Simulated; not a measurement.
# C2H5BO: results and run times by method

C2H5BO (SMILES CBC=O) has 9 atoms, and is taken here as neutral and with spin multiplicity 1. A run at the CCSD(T)/def2-TZVPP level (194 basis functions) needed 3.1 min, on 2 threads of an AMD EPYC 7571.

Neighbour distances: C–O 1.21 Å, B–C 1.55 to 1.57 Å, C–H 1.09 to 1.12 Å, B–H 1.20 Å. Single points, computed with an electronic-structure code. Each one ran with 2 threads of an AMD EPYC 7571.

| Method | Basis | Energy (hartree) | Correlation energy (hartree) | HOMO–LUMO gap (eV) | Dipole (D) | Wall time | Notes |
| --- | --- | --- | --- | --- | --- | --- | --- |
| LDA | def2-TZVPP (194 functions) | −177.75027 | – | 2.79 | – | 3.1 s |  |
| BLYP-D4 | def2-TZVPP (194 functions) | −179.27993 | – | 3.06 | – | 4.6 s |  |
| B97M-V | def2-TZVPP (194 functions) | −179.32001 | – | 3.74 | – | 18 s |  |
| r²SCAN-D4 | def2-TZVPP (194 functions) | −179.22439 | – | 3.61 | 2.77 | 10 s | also forces |
| HSE06-D4 | def2-TZVPP (194 functions) | −179.10538 | – | 4.72 | – | 8.0 s |  |
| PBE0-D4 | def2-TZVPP (194 functions) | −179.11578 | – | 5.52 | – | 7.0 s |  |
| r²SCANh-D4 | def2-TZVPP (194 functions) | −179.21509 | – | 4.54 | – | 11 s |  |
| PBE-QIDH | def2-TZVPP (194 functions) | −179.08269 | – | – | – | 14 s | 4 frozen orbitals |
| MP2 | def2-QZVPP (378 functions) | −178.94869 | −0.70408 | – | – | 47 s | 4 frozen orbitals |
| RPA@PBE | def2-TZVPP (194 functions) | −179.28434 | −1.09275 | – | – | 16 s | 4 frozen orbitals |
| CCSD(T) | def2-TZVPP (194 functions) | −178.95466 | −0.71833 | – | – | 3.1 min | 4 frozen orbitals |

With matching settings and hardware, PBE-QIDH/def2-TZVPP took about 4.4 times as long as LDA/def2-TZVPP, RPA@PBE/def2-TZVPP about 5.2 times and CCSD(T)/def2-TZVPP about 60 times. No ratio to LDA/def2-TZVPP is drawn for r²SCAN-D4/def2-TZVPP or MP2/def2-QZVPP, since the runs differ in settings.

The CCSD(T)/def2-TZVPP run was launched with `dft run in.yaml --threads 2 --pin off --events-out ev --progress --plain --max-ram 4352MiB`.

Times are wall-clock times, each measured once on a shared host, where other jobs can slow it. The program was a development build of December 2026, and later builds may differ in speed. Unless noted, its times include a search for a lower state from other starts. The results hold for the settings shown, and need not be converged.
